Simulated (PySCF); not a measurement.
# C4H3BrOS at 2 levels of theory: results, times and hardware

C4H3BrOS (SMILES Sc1coc(Br)c1) has 10 atoms, and is taken here as neutral and with spin multiplicity 1. An NMR calculation at the PBE0/pcSseg-1 level (165 basis functions) took 16 s in PySCF, on 1 thread of an Intel Xeon Platinum 8581C (Emerald Rapids). Every run below took under a minute.

Neighbour distances include: C–Br 1.86 Å, C–S 1.75 Å, C–O 1.34 to 1.35 Å, C–C 1.36 to 1.42 Å. NMR calculations, run with PySCF 2.14.0 (with in-house routines). Settings: density fitting. Hardware for each run: 1 thread of an Intel Xeon Platinum 8581C (Emerald Rapids).

| Method | Basis | Mean C shielding (ppm) | Mean H shielding (ppm) | HOMO–LUMO gap (eV) | Wall time | Notes |
| --- | --- | --- | --- | --- | --- | --- |
| OLYP | aug-cc-pVDZ (205 functions) | 72.8 | 26.27 | 4.01 | 33 s |  |
| PBE0 | pcSseg-1 (165 functions) | 53.3 | 25.41 | 6.18 | 16 s | continuum solvent, acetonitrile |

No cost ratio is given, since the runs differ in settings.

Times are wall-clock times, each measured once on a host shared with other jobs, which makes it rough. The results hold for the settings shown, and need not be converged.
